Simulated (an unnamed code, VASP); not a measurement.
# WB: results and run times by method

The system is a crystal of composition WB. A relaxation of cell and atoms at the r²SCAN level (2 atoms, 22×22×22 k mesh) needed 9.8 min in VASP, with 1 MPI rank on an Intel Xeon.

Starting cell: 2 atoms, space group Fm-3m, edges of 3.148 Å, angles of 60°, 11.03 Å³ per atom. Relaxation of cell and atoms, computed with VASP 6.6.1. Settings: plane waves to 600 eV with PAW (B, W_sv); a 22×22×22 k mesh; no spin polarisation. r²SCAN took 9.8 min with 1 MPI rank on an Intel Xeon. Result: relaxed volume 11.06 Å³/atom, no gap.

The time of r²SCAN includes a first step with PBE, which took 52 s.

Starting cell: 2 atoms, space group Fm-3m, edges of 3.165 Å, angles of 60°, 11.20 Å³ per atom. Relaxation of cell and atoms, run with the unnamed code. Settings: plane waves to 420 eV with PAW; a 16×16×16 k mesh; no spin polarisation; PBE. Result: relaxed volume 11.16 Å³/atom, no gap.

Each step of the r²SCAN run was launched with `mpirun -np 1 vasp_std > vasp.out`.

Each time is the wall time of a single run on a shared host, where other jobs can slow it. The unnamed code was a development build of December 2026. The results hold for the settings shown, and need not be converged.
